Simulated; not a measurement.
# What PBE and CCSD(T) cost for C2H7FOSeSi

C2H7FOSeSi (SMILES CO[Si](C)(F)[SeH]) has 13 atoms, and is taken here as neutral and with spin multiplicity 1. A run at the CCSD(T)/def2-TZVPP level (312 basis functions) took 11 s, on one NVIDIA H100 GPU and 2 threads of an AMD EPYC 7R13 (Zen 3).

Neighbour distances include: Si–Se 2.28 Å, Si–F 1.59 Å, Si–O 1.63 Å, Si–C 1.85 Å. Single points, computed with an electronic-structure code. Hardware for each run: one NVIDIA H100 GPU and 2 threads of an AMD EPYC 7R13 (Zen 3).

| Method | Basis | Energy (hartree) | Correlation energy (hartree) | HOMO–LUMO gap (eV) | Dipole (D) | Wall time | Notes |
| --- | --- | --- | --- | --- | --- | --- | --- |
| PBE-D4 | def2-TZVPP (312 functions) | −2946.02156 | – | 5.16 | 2.71 | 8.6 s | also forces |
| r²SCAN-D4 | def2-TZVPP (312 functions) | −2946.65445 | – | 5.76 | 2.81 | 6.0 s | also forces |
| B3LYP-D4 | def2-TZVPP (312 functions) | −2946.89311 | – | 6.69 | 2.82 | 9.5 s | also forces |
| PBE0-D4 | def2-TZVPP (312 functions) | −2946.14240 | – | 7.22 | – | 8.0 s |  |
| ωB97X-V | def2-TZVPP (312 functions) | −2946.46620 | – | 11.58 | – | 12 s |  |
| B2PLYP | def2-TZVPP (312 functions) | −2946.13863 | – | – | – | 8.5 s | 18 frozen orbitals |
| MP2 | def2-QZVPP (597 functions) | −2944.84801 | −1.60744 | – | – | 13 s | 18 frozen orbitals |
| CCSD(T) | def2-TZVPP (312 functions) | −2944.48409 | −1.31266 | – | – | 11 s | 18 frozen orbitals |

No ratio to PBE-D4/def2-TZVPP is drawn for the higher levels, because of different settings or a GPU on a shared host. A busy host probably lengthened several of these runs.

The CCSD(T)/def2-TZVPP run was launched with `dft run in.yaml --threads 2 --pin off --events-out ev --progress --plain --max-ram 32768MiB --backend cuda --devices 0, --max-vram 18GiB`.

Each time is the wall time of a single run on a shared host, where other jobs can slow it. Other jobs may have used the GPU too. The program was a development build of December 2026, and later builds may differ in speed. Unless noted, its times include a search for a lower state from other starts. Results belong to these settings; their convergence is not shown here.
